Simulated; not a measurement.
# Timings for C5H7FOSi: r²SCAN, CCSD(T) and more

C5H7FOSi (SMILES C=CC(=CC=O)[SiH2]F) has 15 atoms, and is taken here as neutral and with spin multiplicity 1. A run at the CCSD(T)/def2-SVP level (151 basis functions) finished in 51 s, on 4 threads of an Arm Neoverse V1. Every run below took under a minute.

Neighbour distances include: Si–F 1.63 Å, Si–C 1.89 Å, C–O 1.21 Å, C–C 1.35 to 1.48 Å. Single points, computed with an electronic-structure code. Each run used 4 threads of an Arm Neoverse V1.

| Method | Basis | Energy (hartree) | Correlation energy (hartree) | Wall time | Notes |
| --- | --- | --- | --- | --- | --- |
| MP2 | def2-TZVPP (357 functions) | −658.21519 | −1.39039 | 17 s | 12 frozen orbitals |
| CCSD(T) | def2-SVP (151 functions) | −657.49986 | −1.21412 | 51 s | 12 frozen orbitals |

No ratio is drawn from the two times, since the runs differ in settings.

Another geometry was used too. Neighbour distances include: Si–F 1.61 Å, Si–C 1.90 Å, C–O 1.21 Å, C–C 1.33 to 1.46 Å. Single point, run with an electronic-structure code. Settings: def2-SVP (151 functions); no search from other starts. r²SCAN-D4 took 2.3 s on 4 threads of an Arm Neoverse V1. Result: energy −658.71269 hartree.

The CCSD(T)/def2-SVP run was launched with `dft run input.yaml --threads 4 --pin off --max-ram 7830MiB --events-out events.jsonl --progress --plain --runs-dir runs`.

Times are wall-clock times, each measured once on a host shared with other jobs, which makes it rough. The program was a development build of December 2026, and later builds may differ in speed. Unless noted, its times include a search for a lower state from other starts. The results hold for the settings shown, and need not be converged.
